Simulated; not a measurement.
# What PBE and RPA@PBE cost for La7

La7 has 7 atoms, and is taken here with a charge of +1 and with spin multiplicity 1. A run at the RPA@PBE/def2-TZVP level (280 basis functions) needed 2.3 min, on 4 threads of an Intel Xeon Platinum 8259CL (Cascade Lake), building on an earlier run. Every run below took under five minutes.

Neighbour distances: La–La 3.37 to 4.71 Å. Single points, run with an electronic-structure code. Settings: def2-TZVP (280 functions); no search from other starts; core potential; started from an earlier run. Hardware for each run: 4 threads of an Intel Xeon Platinum 8259CL (Cascade Lake).
- PBE-D4: 18 s; energy −220.93854 hartree, HOMO–LUMO gap 0.10 eV
- B97M-V: 78 s; energy −220.79619 hartree, HOMO–LUMO gap 0.19 eV
- r²SCAN-D4: 39 s; energy −220.83193 hartree, HOMO–LUMO gap 0.23 eV
- PBE0-D4: 64 s; energy −220.71722 hartree, HOMO–LUMO gap 1.09 eV
- MP2 (no frozen orbitals): 90 s; energy −219.32300 hartree, correlation energy −1.78934 hartree
- RPA@PBE (no frozen orbitals): 2.3 min; energy −219.93542 hartree, correlation energy −2.58170 hartree

No ratio to PBE-D4 is drawn for the higher levels, because of a start from an earlier run.

The RPA@PBE run was launched with `dft run in.yaml --threads 4 --pin off --events-out ev --progress --plain --max-ram 8704MiB`.

Times are wall-clock times, each measured once on a host shared with other jobs, which makes it rough. The program was a development build of December 2026, and later builds may differ in speed. The results hold for the settings shown, and need not be converged.
